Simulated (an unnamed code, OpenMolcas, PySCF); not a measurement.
# PH at 16 levels of theory: results, times and hardware

PH has 2 atoms, and is taken here as neutral and with spin multiplicity 1. A run at the full CI/aug-cc-pVDZ level (36 basis functions) took 3.4 s in the unnamed code, on one NVIDIA H100 GPU and 2 threads of an AMD EPYC 7R13 (Zen 3).

Neighbour distances: P–H 1.44 Å. Single points, computed with the unnamed code.

| Method | Basis | Energy (hartree) | Correlation energy (hartree) | Dipole (D) | Wall time | Hardware | Notes |
| --- | --- | --- | --- | --- | --- | --- | --- |
| PBE | aug-cc-pVTZ (73 functions) | −341.71416 | – | – | 5.5 s | 1 thread, Arm Neoverse N1 | unrestricted |
| B97M-V | aug-cc-pVTZ (73 functions) | −341.78413 | – | – | 19 s | 1 thread, Arm Neoverse N1 | unrestricted |
| r²SCAN | aug-cc-pVTZ (73 functions) | −341.85211 | – | 0.45 | 13 s | 1 thread, Arm Neoverse N1 | unrestricted; also forces |
| HF | aug-cc-pVTZ (73 functions) | −341.28207 | – | – | 1.1 s | 1 thread, Arm Neoverse N1 | unrestricted |
| B3LYP | aug-cc-pVTZ (73 functions) | −341.90015 | – | – | 5.5 s | 1 thread, Arm Neoverse N1 | unrestricted |
| r²SCAN0 | aug-cc-pVTZ (73 functions) | −341.85023 | – | – | 12 s | 1 thread, Arm Neoverse N1 | unrestricted |
| ωB97M-V | aug-cc-pVTZ (73 functions) | −341.84629 | – | 0.38 | 13 s | 1 thread, Arm Neoverse N1 | unrestricted; also forces |
| B2PLYP | aug-cc-pVTZ (73 functions) | −341.75375 | – | – | 3.9 s | 1 thread, Arm Neoverse N1 | 5 frozen orbitals; unrestricted |
| MP2 | cc-pVTZ-DK (48 functions) | −342.19948 | −0.10332 | – | 0.84 s | 1 thread, Arm Neoverse V1 | 5 frozen orbitals; unrestricted |
| RPA@PBE | aug-cc-pVTZ (73 functions) | −341.50835 | −0.23717 | – | 7.5 s | 1 thread, Arm Neoverse N1 | 5 frozen orbitals; unrestricted |
| MRCISD+Q(6,5) | 6-31G (15 functions) | −341.23556 | – | – | 0.63 s | 1 thread, Arm Neoverse N1 | frozen core |
| CCSD(T) | aug-cc-pVTZ (73 functions) | −341.39118 | −0.16678 | – | 4.9 s | 1 thread, Arm Neoverse N1 | 5 frozen orbitals; also forces |
| full CI | aug-cc-pVDZ (36 functions) | −341.35989 | – | – | 3.4 s | 1 × NVIDIA H100 + 2 threads, AMD EPYC 7R13 (Zen 3) | 5 frozen orbitals |

No ratio to PBE/aug-cc-pVTZ is drawn for the higher levels, because of different hardware or settings or searches for a lower state. ⟨S²⟩ of the unrestricted determinant reaches 1.04, against 0.00 for a pure spin state.

Another geometry was used too. Neighbour distances: P–H 1.43 Å. Single points, computed with PySCF 2.14.0. Settings: def2-SVP (23 functions).

| Method | Energy (hartree) | Correlation energy (hartree) | HOMO–LUMO gap (eV) | Dipole (D) | Hardware | Notes |
| --- | --- | --- | --- | --- | --- | --- |
| HF | −341.09936 | – | 8.05 | 0.68 | 1 thread, Arm Neoverse V1 |  |
| B3LYP | −341.73335 | – | 0.91 | 0.58 | 1 thread, Arm Neoverse V2 |  |
| B2PLYP | −341.57832 | – | – | – | 1 thread, Arm Neoverse V2 | 5 frozen orbitals |
| MP2 | −341.19230 | −0.09295 | – | – | 1 thread, Arm Neoverse V1 | 5 frozen orbitals |
| CISD | −341.21622 | −0.11687 | – | – | 1 thread, Arm Neoverse V1 | 5 frozen orbitals |
| CCSD(T) | −341.22986 | −0.13050 | – | – | 1 thread, Arm Neoverse V1 | 5 frozen orbitals |
| CCSDT(Q) | −341.23600 | −0.13664 | – | – | 1 thread, Arm Neoverse V1 | 5 frozen orbitals |

No ratio to HF is drawn for the higher levels, since the runs differ in hardware or settings. CCSDT(Q) lies 6.14 millihartree below CCSD(T).

Another geometry was used too. Neighbour distances: P–H 1.40 Å. Single points, run with OpenMolcas 26.06. Settings: 6-31G* (20 functions). Hardware for each run: 1 thread of an Arm Neoverse V1.

| Method | Energy (hartree) | Correlation energy (hartree) | HOMO–LUMO gap (eV) | Dipole (D) | Notes |
| --- | --- | --- | --- | --- | --- |
| PBE | −341.63192 | – | 0.91 | 0.81 |  |
| r²SCAN | −341.76201 | – | 0.49 | 0.89 |  |
| HF | −341.18852 | – | 7.84 | 0.75 |  |
| PBE0 | −341.66414 | – | 1.33 | 0.80 |  |
| B2PLYP | −341.66215 | – | – | – | 5 frozen orbitals |
| MP2 | −341.26760 | −0.07909 | – | – | 5 frozen orbitals |
| CISD | −341.29095 | −0.10243 | – | – | 5 frozen orbitals |
| CCSD(T) | −341.30307 | −0.11455 | – | – | 5 frozen orbitals |

MP2 gives 69 % of the correlation energy of CCSD(T).

The full CI/aug-cc-pVDZ run was launched with `dft run in.yaml --threads 2 --pin off --events-out ev --progress --plain --max-ram 16896MiB --backend cuda --devices 0, --max-vram 18GiB`.

Times are wall-clock times, each measured once on a shared host, where other jobs can slow it. Other jobs may have used the GPU too. The times of the unnamed code are those of a development build of December 2026. Unless noted, its times include a search for a lower state from other starts. Results belong to these settings; their convergence is not shown here.
